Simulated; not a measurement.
# The cost of calculations on C5H3Cl2F

C5H3Cl2F (SMILES FC(Cl)=C1CC=C1Cl) has 11 atoms, and is taken here as neutral and with spin multiplicity 1. A run at the CCSD(T)/def2-SVP level (135 basis functions) took 27 s, on 4 threads of an Arm Neoverse V1. Every run below took under a minute.

Neighbour distances: C–Cl 1.72 to 1.73 Å, C–F 1.33 Å, C–C 1.33 to 1.54 Å, C–H 1.09 to 1.10 Å. Single points, run with an electronic-structure code. Each one ran with 4 threads of an Arm Neoverse V1.
- PBE0 (def2-SVPD, 201 functions; also forces): 6.6 s; energy −1211.39903 hartree, HOMO–LUMO gap 5.57 eV, dipole 2.15 D
- MP2 (def2-TZVPP, 312 functions; 16 frozen orbitals): 10 s; energy −1210.97190 hartree, correlation energy −1.40889 hartree
- CCSD(T) (def2-SVP, 135 functions; 16 frozen orbitals): 27 s; energy −1210.10039 hartree, correlation energy −1.19388 hartree

No ratio to PBE0/def2-SVPD is drawn for MP2/def2-TZVPP or CCSD(T)/def2-SVP, since the runs differ in settings.

Another geometry was used too. Neighbour distances: C–Cl 1.70 to 1.71 Å, C–F 1.34 Å, C–C 1.32 to 1.53 Å, C–H 1.07 to 1.09 Å. Single point, run with an electronic-structure code. Settings: def2-SVP (135 functions); no search from other starts. r²SCAN-D4 took 2.1 s on 4 threads of an Arm Neoverse V1. Result: energy −1211.77712 hartree.

The CCSD(T)/def2-SVP run was launched with `dft run input.yaml --threads 4 --pin off --max-ram 7830MiB --events-out events.jsonl --progress --plain --runs-dir runs`.

Each time is the wall time of a single run on a shared host, where other jobs can slow it. The times of the program are those of a development build of December 2026. Unless noted, its times include a search for a lower state from other starts. The results hold for the settings shown, and need not be converged.
